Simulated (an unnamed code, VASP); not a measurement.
What HSE06 cost for InSi24C25

The system is a slab of composition InSi24C25. A run at the HSE06 level (50 atoms, 1×1×1 k mesh) needed 35 min in VASP, with 8 MPI ranks on an Intel Xeon Platinum 8488C (Sapphire Rapids).

Cell: 50 atoms, edges of 15.427, 15.427 and 15.000 Å, angles of 90°, 90° and 120°. Single points with forces, stress and populations, computed with VASP 6.6.1. Settings: a 1×1×1 k mesh; spin-polarised.

Method  Basis                      Largest force (eV/Å)  Net moment (μB)  Wall time  Hardware                                                  Notes
r²SCAN  PAW (C, In_d, Si), 580 eV  0.224                 0.97             14 min     1 × NVIDIA H100 + 4 MPI ranks, AMD EPYC 7R13 (Zen 3)
HSE06   PAW (C, In_d, Si), 520 eV  0.241                 1.00             35 min     8 MPI ranks, Intel Xeon Platinum 8488C (Sapphire Rapids)  PRECFOCK = Fast

No cost ratio is given, since the runs differ in hardware and settings. The times of r²SCAN and HSE06 include a first step with PBE, which took 7.5 min and 6.5 min.

Starting cell: 50 atoms, edges of 15.427, 15.427 and 15.000 Å, angles of 90°, 90° and 120°. Its atoms' positions may differ from those above. Relaxation of the atoms, computed with the unnamed code. Further output: populations. Settings: plane waves to 420 eV with PAW; a 1×1×1 k mesh; spin-polarised; PBEsol. Result: gap 0.06 eV, net moment 1.00 μB.

Each step of the HSE06 run was launched with:
    mpirun -np 8 vasp_gam > vasp.out

Times are wall-clock times, each measured once on a shared host, where other jobs can slow it. Other jobs may have used the GPU too. The unnamed code was a development build of December 2026. Gaps lie between the cell's highest filled and lowest empty level on the k mesh. The results hold for the settings shown, and need not be converged.
